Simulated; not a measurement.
Timings for C2H9Al2GaS: PBE, CCSD(T) and more

C2H9Al2GaS has 15 atoms, and is taken here with a charge of +1 and with spin multiplicity 2. A run at the CCSD(T)/def2-TZVPP level (362 basis functions) needed 1.7 min, on one NVIDIA H100 GPU and 2 threads of an AMD EPYC 7R13 (Zen 3). Every run below took under five minutes.

Neighbour distances include: Ga–Al 2.67 Å, Ga–C 1.96 to 2.03 Å, Al–S 2.60 Å, Al–Al 2.61 Å. Single points, computed with an electronic-structure code. Settings: unrestricted. Each run used one NVIDIA H100 GPU and 2 threads of an AMD EPYC 7R13 (Zen 3).

Method     Basis                       Energy (hartree)  Correlation energy (hartree)  Wall time  Notes
PBE-D4     def2-TZVPP (362 functions)  −2888.43068       –                             20 s
r²SCAN-D4  def2-TZVPP (362 functions)  −2889.13496       –                             21 s
B3LYP-D4   def2-TZVPP (362 functions)  −2889.40506       –                             10 s
PBE0-D4    def2-TZVPP (362 functions)  −2888.55627       –                             15 s
ωB97M-V    def2-TZVPP (362 functions)  −2889.04356       –                             15 s
B2PLYP     def2-TZVPP (362 functions)  −2888.44978       –                             8.5 s      26 frozen orbitals
MP2        def2-QZVPP (683 functions)  −2886.60428       −1.21267                      25 s       26 frozen orbitals
CCSD(T)    def2-TZVPP (362 functions)  −2886.34688       −1.02515                      1.7 min    26 frozen orbitals

No ratio to PBE-D4/def2-TZVPP is drawn for the higher levels, because of different settings or searches for a lower state.

The CCSD(T)/def2-TZVPP run was launched with:
    dft run in.yaml --threads 2 --pin off --events-out ev --progress --plain --max-ram 32768MiB --backend cuda --devices 0, --max-vram 18GiB

Times are wall-clock times, each measured once on a shared host, where other jobs can slow it. Other jobs may have used the GPU too. The program was a development build of December 2026, and later builds may differ in speed. Unless noted, its times include a search for a lower state from other starts. The results hold for the settings shown, and need not be converged.
